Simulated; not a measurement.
# SnS at 5 levels of theory: results, times and hardware

The system is a slab of composition SnS. A run at the HSE06 level (2 atoms, 6×6×1 k mesh) finished in 73 s, on 4 threads of an Arm Neoverse V2. Every run below took under five minutes.

Cell: 2 atoms, edges of 3.723, 3.723 and 26.709 Å, angles of 90°, 90° and 120°. Single points with forces, stress and bands on a path, computed with an electronic-structure code. Settings: no spin polarisation. Hardware for each run: 4 threads of an Arm Neoverse V2.

| Method | Basis | k mesh | Gap (eV) | Largest force (eV/Å) | Wall time | Notes |
| --- | --- | --- | --- | --- | --- | --- |
| PBE | PAW, 420 eV | 12×12×1 | 2.33 | 0.276 | 4.2 s | also fields on a grid |
| r²SCAN | PAW, 500 eV | 12×12×1 | 2.64 | 0.001 | 7.6 s | also fields on a grid |
| HSE06 | PAW, 420 eV | 6×6×1 | 3.02 | 0.093 | 73 s |  |
| PBE0 | PAW, 420 eV | 6×6×1 | 3.73 | 0.115 | 76 s |  |

No ratio to PBE is drawn for r²SCAN, HSE06 or PBE0, since the runs differ in settings.

The starting cell is the same as above. Relaxation of the atoms and part of the cell, run with an electronic-structure code. Settings: plane waves to 420 eV with PAW; a 6×6×1 k mesh; no spin polarisation. HSE06 took 2.1 min on 4 threads of an Arm Neoverse V2. Result: gap 3.02 eV.

Another structure of this composition, at the start: 2 atoms, edges of 3.762, 3.762 and 24.600 Å, angles of 90°, 90° and 120°. Relaxations of the atoms and part of the cell, computed with an electronic-structure code. Settings: a 12×12×1 k mesh; no spin polarisation. Hardware for each run: 4 threads of an Arm Neoverse V2.

| Method | Basis | Gap (eV) | Wall time | Notes |
| --- | --- | --- | --- | --- |
| PBEsol | PAW, 420 eV | 2.31 | 8.0 s |  |
| r²SCAN | PAW, 500 eV | 2.64 | 31 s | also fields on a grid |

No cost ratio is given, since the runs differ in settings.

The HSE06 (single point) run was launched with `dft run input.yaml --threads 4 --pin off --max-ram 5529MiB --backend cpu --events-out ev --progress --plain --runs-dir out`.

Each time is the wall time of a single run on a shared host, where other jobs can slow it. The times of the program are those of a development build of December 2026. Gaps lie between the cell's highest filled and lowest empty level on the k mesh. The results hold for the settings shown, and need not be converged.
